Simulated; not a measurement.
# Timings for SrBe2Sb2: PBE, HSE06 and more

The system is a crystal of composition SrBe2Sb2. A run at the HSE06 level (5 atoms, 6×6×2 k mesh) needed 48 s, on 4 threads of an Arm Neoverse N1. Every run below took under a minute.

Cell: 5 atoms, space group P-3m1, edges of 4.252, 4.252 and 7.595 Å, angles of 90°, 90° and 120°, 23.78 Å³ per atom. Single points with forces and stress, computed with an electronic-structure code. Settings: no spin polarisation.

| Method | Basis | k mesh | Gap (eV) | Pressure (GPa) | Largest force (eV/Å) | Wall time | Hardware | Notes |
| --- | --- | --- | --- | --- | --- | --- | --- | --- |
| PBE | PAW, 420 eV | 12×12×4 | 0.31 | 0.1 | 0.052 | 7.6 s | 2 threads, Arm Neoverse V2 | also bands on a path |
| PBEsol | PAW, 420 eV | 6×6×2 | 0.26 | −1.7 | 0.028 | 2.1 s | 4 threads, Arm Neoverse N1 |  |
| r²SCAN | PAW, 500 eV | 6×6×4 | 0.55 | 0.0 | 0.000 | 5.9 s | 2 threads, Arm Neoverse V2 |  |
| HSE06 | PAW, 420 eV | 6×6×2 | 0.78 | −0.5 | 0.078 | 48 s | 4 threads, Arm Neoverse N1 |  |

At the same numerical settings on the same kind of machine, HSE06 took about 23 times as long as PBEsol. No ratio to PBEsol is drawn for r²SCAN, since the runs differ in hardware and settings. The gap is 0.52 eV wider with HSE06 than with PBEsol.

The HSE06 run was launched with `dft run input.yaml --threads 4 --pin off --max-ram 4608MiB --backend cpu --events-out ev --progress --plain --runs-dir out`.

Each time is the wall time of a single run on a shared host, where other jobs can slow it. The program was a development build of December 2026, and later builds may differ in speed. Gaps are read on the k mesh, which can miss the band edges. The results hold for the settings shown, and need not be converged.
